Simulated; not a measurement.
# How long does CCSDT(Q) take for AlPH2?

AlPH2 has 4 atoms, and is taken here with a charge of +1 and with spin multiplicity 4, which need not be its ground state. A run at the CCSDT(Q)/cc-pVTZ level (96 basis functions) took 31 s, on one NVIDIA H100 GPU and 2 threads of an AMD EPYC 7R13 (Zen 3). Every run below took under a minute.

Neighbour distances: Al–P 2.33 Å, Al–H 1.59 Å. Single points, computed with an electronic-structure code.

| Method | Basis | Energy (hartree) | Correlation energy (hartree) | Wall time | Hardware | Notes |
| --- | --- | --- | --- | --- | --- | --- |
| LDA | cc-pVTZ (96 functions) | −582.23435 | – | 20 s | 1 × NVIDIA H100 + 2 threads, AMD EPYC 7R13 (Zen 3) | unrestricted |
| PBE | cc-pVTZ (96 functions) | −584.28650 | – | 11 s | 1 × NVIDIA H100 + 2 threads, AMD EPYC 7R13 (Zen 3) | unrestricted |
| r²SCAN | cc-pVTZ (96 functions) | −584.53323 | – | 15 s | 1 × NVIDIA H100 + 2 threads, AMD EPYC 7R13 (Zen 3) | unrestricted |
| HF | cc-pVTZ (96 functions) | −583.50296 | – | 1.7 s | 1 thread, AMD EPYC 7R13 (Zen 3) | unrestricted |
| B3LYP | cc-pVTZ (96 functions) | −584.62851 | – | 15 s | 1 × NVIDIA H100 + 2 threads, AMD EPYC 7R13 (Zen 3) | unrestricted |
| PBE0 | cc-pVTZ (96 functions) | −584.34104 | – | 14 s | 1 × NVIDIA H100 + 2 threads, AMD EPYC 7R13 (Zen 3) | unrestricted |
| ωB97M-V | cc-pVTZ (96 functions) | −584.54085 | – | 14 s | 1 × NVIDIA H100 + 2 threads, AMD EPYC 7R13 (Zen 3) | unrestricted |
| B2PLYP | cc-pVTZ (96 functions) | −584.34682 | – | 15 s | 1 × NVIDIA H100 + 2 threads, AMD EPYC 7R13 (Zen 3) | 10 frozen orbitals; unrestricted |
| RPA@PBE | cc-pVTZ (96 functions) | −583.82075 | −0.34829 | 16 s | 1 × NVIDIA H100 + 2 threads, AMD EPYC 7R13 (Zen 3) | 10 frozen orbitals; unrestricted |
| CCSD(T) | cc-pVTZ (96 functions) | −583.69558 | −0.19261 | 12 s | 1 × NVIDIA H100 + 2 threads, AMD EPYC 7R13 (Zen 3) | 10 frozen orbitals; unrestricted |
| CCSD(T) | def2-QZVPP (200 functions) | −583.71271 | −0.20179 | 11 s | 4 threads, Arm Neoverse V2 | 10 frozen orbitals; unrestricted |
| CCSDT(Q) | cc-pVTZ (96 functions) | −583.69721 | −0.19424 | 31 s | 1 × NVIDIA H100 + 2 threads, AMD EPYC 7R13 (Zen 3) | 10 frozen orbitals; unrestricted |
| CCSDTQ | 6-31G (30 functions) | −583.48630 | −0.07073 | 10 s | 1 × NVIDIA H100 + 2 threads, AMD EPYC 7R13 (Zen 3) | 10 frozen orbitals; unrestricted |
| full CI | 6-31G (30 functions) | −583.48630 | – | 3.9 s | 1 × NVIDIA H100 + 2 threads, AMD EPYC 7R13 (Zen 3) | 10 frozen orbitals; restricted open-shell |

No ratio to PBE/cc-pVTZ is drawn for the higher levels, because of different hardware or settings or searches for a lower state. CCSDT(Q)/cc-pVTZ lies 1.63 millihartree below CCSD(T)/cc-pVTZ. A busy host probably lengthened several of these runs.

The CCSDT(Q)/cc-pVTZ run was launched with `dft run in.yaml --threads 2 --pin off --events-out ev --progress --plain --max-ram 24576MiB --backend cuda --devices 0, --max-vram 18GiB`.

Times are wall-clock times, each measured once on a host shared with other jobs, which makes it rough. Other jobs may have used the GPU too. The program was a development build of December 2026, and later builds may differ in speed. Unless noted, its times include a search for a lower state from other starts. Results belong to these settings; their convergence is not shown here.
